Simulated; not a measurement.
# How long does CCSD(T) take for CH4AlNSi?

CH4AlNSi has 8 atoms, and is taken here as neutral and with spin multiplicity 1. A run at the CCSD(T)/def2-TZVPP level (202 basis functions) took 18 s, on 2 threads of an AMD EPYC 9R45 (Zen 5). Every run below took under a minute.

Neighbour distances include: Al–Si 2.70 Å, Al–N 2.07 Å, Si–C 1.65 Å, Al–C 2.04 Å. Single points, computed with an electronic-structure code. Settings: def2-TZVPP (202 functions). Each one ran with 2 threads of an AMD EPYC 9R45 (Zen 5).
- PBE-D4: 1.1 s; energy −626.77788 hartree
- r²SCAN-D4: 1.8 s; energy −627.06554 hartree
- B3LYP-D4: 1.2 s; energy −627.22798 hartree
- PBE0-D4: 1.4 s; energy −626.82835 hartree, HOMO–LUMO gap 5.64 eV
- ωB97M-V: 3.9 s; energy −627.09948 hartree
- CCSD(T) (12 frozen orbitals): 18 s; energy −626.09634 hartree, correlation energy −0.62649 hartree

On like hardware and at like settings, r²SCAN-D4 took about 1.7 times as long as PBE-D4, ωB97M-V about 3.7 times and CCSD(T) about 17 times.

The CCSD(T) run was launched with `dft run in.yaml --threads 2 --pin off --events-out ev --progress --plain --max-ram 4352MiB`.

Times are wall-clock times, each measured once on a host shared with other jobs, which makes it rough. The program was a development build of December 2026, and later builds may differ in speed. Unless noted, its times include a search for a lower state from other starts. The results hold for the settings shown, and need not be converged.
